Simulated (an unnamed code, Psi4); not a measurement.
# What PBE and CCSD(T) cost for CAgFO

CAgFO has 4 atoms, and is taken here as neutral and with spin multiplicity 1. A run at the CCSD(T)/def2-TZVPP level (149 basis functions) finished in 41 s in the unnamed code, on 4 threads of an Arm Neoverse V1, building on an earlier run.

Neighbour distances: Ag–F 1.94 Å, Ag–C 1.92 Å, C–O 1.14 Å. Single points, computed with the unnamed code. Settings: no search from other starts; core potential; started from an earlier run. Hardware for each run: 4 threads of an Arm Neoverse V1.

| Method | Basis | Energy (hartree) | Correlation energy (hartree) | HOMO–LUMO gap (eV) | Dipole (D) | Wall time | Notes |
| --- | --- | --- | --- | --- | --- | --- | --- |
| PBE-D4 | def2-TZVP (133 functions) | −360.08389 | – | 3.58 | 4.52 | 1.1 s | also forces |
| B97M-V | def2-TZVP (133 functions) | −360.20889 | – | 4.05 | – | 3.5 s |  |
| r²SCAN-D4 | def2-TZVP (133 functions) | −360.23334 | – | 3.99 | – | 1.9 s |  |
| HF | def2-TZVP (133 functions) | −358.37727 | – | 12.79 | – | 0.50 s |  |
| B3LYP-D4 | def2-TZVP (133 functions) | −360.33219 | – | 5.46 | – | 1.0 s |  |
| PBE0-D4 | def2-TZVP (133 functions) | −360.04500 | – | 5.89 | – | 1.1 s |  |
| ωB97M-V | def2-TZVP (133 functions) | −360.15566 | – | 10.37 | – | 3.7 s |  |
| B2PLYP | def2-TZVP (133 functions) | −360.00717 | – | – | – | 1.9 s | 3 frozen orbitals |
| MP2 | def2-TZVP (133 functions) | −359.51440 | −1.13712 | – | – | 0.85 s | 3 frozen orbitals |
| RPA@PBE | def2-TZVP (133 functions) | −359.89956 | −1.59710 | – | – | 2.0 s | 3 frozen orbitals |
| CCSD(T) | def2-TZVPP (149 functions) | −359.70833 | −1.32895 | – | – | 41 s | 3 frozen orbitals |

No ratio to PBE-D4/def2-TZVP is drawn for the higher levels, since the runs differ in settings.

Neighbour distances at the start: Ag–F 1.95 Å, Ag–C 1.98 Å, C–O 1.13 Å. Geometry optimisations, computed with the unnamed code. Settings: def2-TZVPP (149 functions); core potential. Hardware for each run: 8 threads of an Intel Xeon Platinum 8488C (Sapphire Rapids).

| Method | Energy (hartree) | Correlation energy (hartree) | Dipole (D) | Wall time | Notes |
| --- | --- | --- | --- | --- | --- |
| PBE | −360.08309 | – | 4.44 | 3.1 s |  |
| r²SCAN | −360.23489 | – | 4.63 | 4.6 s |  |
| B3LYP | −360.33068 | – | 5.33 | 3.1 s |  |
| MP2 | −359.70725 | −1.32984 | – | 9.3 s | 3 frozen orbitals |
| CCSD(T) | −359.70887 | −1.32498 | – | 6.4 min | 3 frozen orbitals; no search from other starts |

No ratio to PBE is drawn for the higher levels, because of different settings or possibly different numbers of steps.

Another geometry was used too. Neighbour distances: Ag–F 1.89 Å, Ag–C 1.91 Å, C–O 1.13 Å. Single points, run with Psi4 1.11. Settings: def2-SVPD (100 functions); core potential.

| Method | Energy (hartree) | Correlation energy (hartree) | HOMO–LUMO gap (eV) | Dipole (D) | Notes |
| --- | --- | --- | --- | --- | --- |
| HSE06 | −359.78180 | – | 5.14 | 5.14 | also forces |
| DSD-PBEP86 | −359.33324 | – | – | – | 3 frozen orbitals; density fitting for correlation |
| MP3 | −358.94223 | −0.85033 | – | – | 3 frozen orbitals |

No ratio to HSE06 is drawn for DSD-PBEP86 or MP3, since the runs differ in hardware and settings.

The CCSD(T)/def2-TZVPP (single point) run was launched with `dft run in.yaml --threads 4 --pin off --events-out ev --progress --plain --max-ram 3916MiB`.

Each time is the wall time of a single run on a shared host, where other jobs can slow it. The unnamed code was a development build of December 2026, and later builds may differ in speed. Unless noted, its times include a search for a lower state from other starts. Results belong to these settings; their convergence is not shown here.
